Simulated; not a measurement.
# GeSO2 at 2 levels of theory: results, times and hardware

GeSO2 (SMILES [O]=[Ge]=[O+][S-]) has 4 atoms, and is taken here as neutral and with spin multiplicity 1. A run at the r²SCAN-D4/def2-SVP level (78 basis functions) needed 6.0 s, on 1 thread of an AMD EPYC (Zen 3). Every run below took under ten seconds.

Neighbour distances: Ge–O 1.59 to 2.29 Å, S–O 1.50 Å. Single points, computed with an electronic-structure code. Hardware for each run: 1 thread of an AMD EPYC (Zen 3).

| Method | Basis | Energy (hartree) | Wall time | Notes |
| --- | --- | --- | --- | --- |
| r²SCAN-D4 | def2-SVP (78 functions) | −2624.92608 | 6.0 s | no search from other starts |
| HF | STO-3G (37 functions) | −2592.44081 | 1.5 s |  |

No ratio is drawn from the two times, since the runs differ in settings.

The r²SCAN-D4/def2-SVP run was launched with `dft run input.yaml --threads 1 --pin off --max-ram 2610MiB --events-out events.jsonl --progress --plain --runs-dir runs`.

Each time is the wall time of a single run on a host shared with other jobs, which makes it rough. The times of the program are those of a development build of December 2026. Unless noted, its times include a search for a lower state from other starts. The results hold for the settings shown, and need not be converged.
